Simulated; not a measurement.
# Timings for CH2AlSi: HF and r²SCAN

CH2AlSi (SMILES [Al][C]=[SiH2]) has 5 atoms, and is taken here as neutral and with spin multiplicity 2. A run at the r²SCAN-D4/def2-SVP level (60 basis functions) finished in 3.6 s, on 1 thread of an Arm Neoverse V1. Every run below took under ten seconds.

Neighbour distances: Si–C 1.76 Å, Al–C 1.89 Å, Si–H 1.47 Å. Single points, run with an electronic-structure code. Settings: unrestricted. Each run used 1 thread of an Arm Neoverse V1.

| Method | Basis | Energy (hartree) | Wall time | Notes |
| --- | --- | --- | --- | --- |
| r²SCAN-D4 | def2-SVP (60 functions) | −570.80660 | 3.6 s | no search from other starts |
| HF | STO-3G (25 functions) | −562.99552 | 0.44 s |  |

No cost ratio is given, since the runs differ in settings. ⟨S²⟩ of the unrestricted determinant reaches 1.51, against 0.75 for a pure spin state.

The r²SCAN-D4/def2-SVP run was launched with `dft run input.yaml --threads 1 --pin off --max-ram 2610MiB --events-out events.jsonl --progress --plain --runs-dir runs`.

Times are wall-clock times, each measured once on a host shared with other jobs, which makes it rough. The times of the program are those of a development build of December 2026. Unless noted, its times include a search for a lower state from other starts. The results hold for the settings shown, and need not be converged.
